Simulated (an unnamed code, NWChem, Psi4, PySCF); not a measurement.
# F2 at 16 levels of theory: results, times and hardware

F2 has 2 atoms, and is taken here with a charge of +1 and with spin multiplicity 2. A run at the CCSD(T)/cc-pVTZ level (60 basis functions) finished in Psi4, on 1 thread of an Intel Xeon Platinum 8259CL (Cascade Lake).

Neighbour distances: F–F 1.38 Å. Single points, run with the unnamed code. Settings: cc-pVTZ (60 functions); unrestricted. Each run used 1 thread of an Intel Xeon Platinum 8488C (Sapphire Rapids).

| Method | Energy (hartree) | Correlation energy (hartree) | Wall time | Notes |
| --- | --- | --- | --- | --- |
| PBE | −198.85205 | – | 2.4 s |  |
| revPBE | −198.97582 | – | 2.4 s |  |
| r²SCAN | −198.93806 | – | 3.6 s |  |
| HF | −198.20952 | – | 2.2 s |  |
| B3LYP | −199.00835 | – | 2.3 s |  |
| HSE06 | −198.81266 | – | 2.5 s |  |
| ωB97M-V | −198.96126 | – | 9.6 s |  |
| B2PLYP | −198.90168 | – | 6.9 s | 2 frozen orbitals |
| MP2 | −198.63710 | −0.42759 | 3.0 s | 2 frozen orbitals |
| RPA@PBE | −198.94748 | −0.80653 | 3.9 s | 2 frozen orbitals |
| BCCD(T) | −198.72352 | −0.51401 | 11 s | 2 frozen orbitals |

No ratio to PBE is drawn for the higher levels, because of different settings or searches for a lower state. ⟨S²⟩ of the unrestricted determinant reaches 0.98, against 0.75 for a pure spin state. MP2 gives 83 % of the correlation energy of BCCD(T).

The geometry is the same as above. Single points, run with Psi4 1.11. Settings: cc-pVTZ (60 functions); unrestricted.

| Method | Energy (hartree) | Correlation energy (hartree) | Hardware | Notes |
| --- | --- | --- | --- | --- |
| PBE | −198.85205 | – | 1 thread, Intel Xeon Platinum 8259CL (Cascade Lake) | also forces |
| TPSS | −199.04871 | – | 1 thread, Intel Xeon Platinum 8259CL (Cascade Lake) | also forces |
| HF | −198.16962 | – | 1 thread, Intel Xeon Platinum 8259CL (Cascade Lake) | also forces |
| PBE0 | −198.81991 | – | 1 thread, Intel Xeon Platinum 8259CL (Cascade Lake) |  |
| DSD-PBEP86 | −198.76453 | – | 1 thread, Intel Xeon 6975P-C (Granite Rapids) | 2 frozen orbitals; density fitting for correlation |
| MP2 | −198.71496 | −0.54534 | 1 thread, Intel Xeon Platinum 8259CL (Cascade Lake) | 2 frozen orbitals |
| MP3 | −198.69169 | −0.52208 | 1 thread, Intel Xeon 6975P-C (Granite Rapids) | 2 frozen orbitals |
| CCSD(T) | −198.72392 | −0.55430 | 1 thread, Intel Xeon Platinum 8259CL (Cascade Lake) | 2 frozen orbitals |

MP2 gives 98 % of the correlation energy of CCSD(T).

The geometry is the same as above. Single points, run with NWChem 7.3.0. Settings: cc-pVTZ (60 functions); unrestricted.

| Method | Energy (hartree) | Correlation energy (hartree) | Hardware | Notes |
| --- | --- | --- | --- | --- |
| PBE | −198.85205 | – | 1 thread, Intel Xeon Platinum 8488C (Sapphire Rapids) |  |
| r²SCAN | −198.93806 | – | 1 thread, Intel Xeon Platinum 8488C (Sapphire Rapids) |  |
| HF | −198.16962 | – | 1 thread, Intel Xeon 6975P-C (Granite Rapids) |  |
| B3LYP | −199.00835 | – | 1 thread, Intel Xeon Platinum 8488C (Sapphire Rapids) |  |
| B2PLYP | −198.91458 | – | 1 thread, Intel Xeon Platinum 8488C (Sapphire Rapids) | 2 frozen orbitals |
| MP2 | −198.71496 | −0.54534 | 1 thread, Intel Xeon 6975P-C (Granite Rapids) | 2 frozen orbitals |
| MP3 | −198.69169 | −0.52208 | 1 thread, Intel Xeon Platinum 8375C (Ice Lake) | 2 frozen orbitals |
| CCSD(T) | −198.72392 | −0.55430 | 1 thread, Intel Xeon Platinum 8488C (Sapphire Rapids) | 2 frozen orbitals |

MP2 gives 98 % of the correlation energy of CCSD(T).

The geometry is the same as above. Single points, computed with PySCF 2.14.0. Settings: cc-pVTZ (60 functions); unrestricted. Each run used 1 thread of an Arm Neoverse V1.

| Method | Energy (hartree) | Correlation energy (hartree) | Notes |
| --- | --- | --- | --- |
| PBE | −198.85205 | – |  |
| r²SCAN | −198.93806 | – |  |
| B3LYP | −199.00835 | – |  |
| B2PLYP | −198.91458 | – | 2 frozen orbitals |
| CCSD(T) | −198.72392 | −0.55430 | 2 frozen orbitals |

The CCSD(T) (Psi4) run was launched with `psi4 --qcschema input.json -n 1 --memory 1600MB`.

Each time is the wall time of a single run on a shared host, where other jobs can slow it. The times of the unnamed code are those of a development build of December 2026. Unless noted, its times include a search for a lower state from other starts. The results hold for the settings shown, and need not be converged.
